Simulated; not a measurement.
# How long does CCSD(T) take for CH2Cl2FGa?

CH2Cl2FGa (SMILES F[CH](Cl)[GaH][Cl]) has 7 atoms, and is taken here as neutral and with spin multiplicity 1. A run at the CCSD(T)/def2-TZVPP level (222 basis functions) finished in 37 s, on 4 threads of an AMD EPYC 9R45 (Zen 5). Every run below took under a minute.

Neighbour distances include: Ga–Cl 2.14 Å, Ga–C 1.99 Å, C–Cl 1.81 Å, C–F 1.35 Å. Single points, computed with an electronic-structure code. Each run used 4 threads of an AMD EPYC 9R45 (Zen 5).

| Method | Basis | Energy (hartree) | Correlation energy (hartree) | HOMO–LUMO gap (eV) | Dipole (D) | Wall time | Notes |
| --- | --- | --- | --- | --- | --- | --- | --- |
| LDA | def2-TZVPP (222 functions) | −2977.54057 | – | 4.15 | – | 0.50 s |  |
| revPBE-D4 | def2-TZVPP (222 functions) | −2984.19532 | – | 4.36 | – | 0.70 s |  |
| B97M-V | def2-TZVPP (222 functions) | −2983.88859 | – | 4.75 | – | 2.8 s |  |
| r²SCAN-D4 | def2-TZVPP (222 functions) | −2984.40026 | – | 4.82 | 2.72 | 1.6 s | also forces |
| CAM-B3LYP-D4 | def2-TZVPP (222 functions) | −2984.63946 | – | 8.67 | – | 1.4 s |  |
| HSE06-D4 | def2-TZVPP (222 functions) | −2983.81872 | – | 5.64 | – | 1.3 s |  |
| PBE0-D4 | def2-TZVPP (222 functions) | −2983.84088 | – | 6.40 | – | 1.1 s |  |
| PBE-QIDH | def2-TZVPP (222 functions) | −2983.31253 | – | – | – | 1.9 s | 21 frozen orbitals |
| MP2 | def2-QZVPP (403 functions) | −2982.24815 | −1.33634 | – | – | 6.0 s | 21 frozen orbitals |
| RPA@PBE | def2-TZVPP (222 functions) | −2982.35960 | −1.60137 | – | – | 1.5 s | 21 frozen orbitals |
| CCSD(T) | def2-TZVPP (222 functions) | −2981.93243 | −1.09232 | – | – | 37 s | 21 frozen orbitals |

At the same numerical settings on the same kind of machine, PBE-QIDH/def2-TZVPP took about 0.67 times as long as B97M-V/def2-TZVPP, RPA@PBE/def2-TZVPP about 0.55 times and CCSD(T)/def2-TZVPP about 13 times. A ratio under one can come from fewer iterations or a quieter host. No ratio to B97M-V/def2-TZVPP is drawn for MP2/def2-QZVPP, since the runs differ in settings.

The CCSD(T)/def2-TZVPP run was launched with `dft run in.yaml --threads 4 --pin off --events-out ev --progress --plain --max-ram 10444MiB`.

Each time is the wall time of a single run on a shared host, where other jobs can slow it. The times of the program are those of a development build of December 2026. Unless noted, its times include a search for a lower state from other starts. The results hold for the settings shown, and need not be converged.
